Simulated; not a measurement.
# The cost of calculations on C5H6FNO

C5H6FNO (SMILES COn1cccc1F) has 14 atoms, and is taken here as neutral and with spin multiplicity 1. A run at the r²SCAN-D4/def2-SVP level (142 basis functions) took 7.8 s, on 2 threads of an Intel Xeon at 2.5 GHz (Skylake/Cascade Lake).

Neighbour distances include: C–F 1.34 Å, N–O 1.38 Å, C–O 1.42 Å, C–N 1.36 Å. Single points, computed with an electronic-structure code. Each run used 2 threads of an Intel Xeon at 2.5 GHz (Skylake/Cascade Lake).
- r²SCAN-D4 (def2-SVP, 142 functions; no search from other starts): 7.8 s; energy −423.32446 hartree, HOMO–LUMO gap 5.57 eV
- HF (STO-3G, 46 functions): 1.3 s; energy −416.06443 hartree

No cost ratio is given, since the runs differ in settings.

The r²SCAN-D4/def2-SVP run was launched with `dft run input.yaml --threads 2 --pin off --max-ram 5220MiB --events-out events.jsonl --progress --plain --runs-dir runs`.

Times are wall-clock times, each measured once on a shared host, where other jobs can slow it. The program was a development build of December 2026, and later builds may differ in speed. Unless noted, its times include a search for a lower state from other starts. The results hold for the settings shown, and need not be converged.
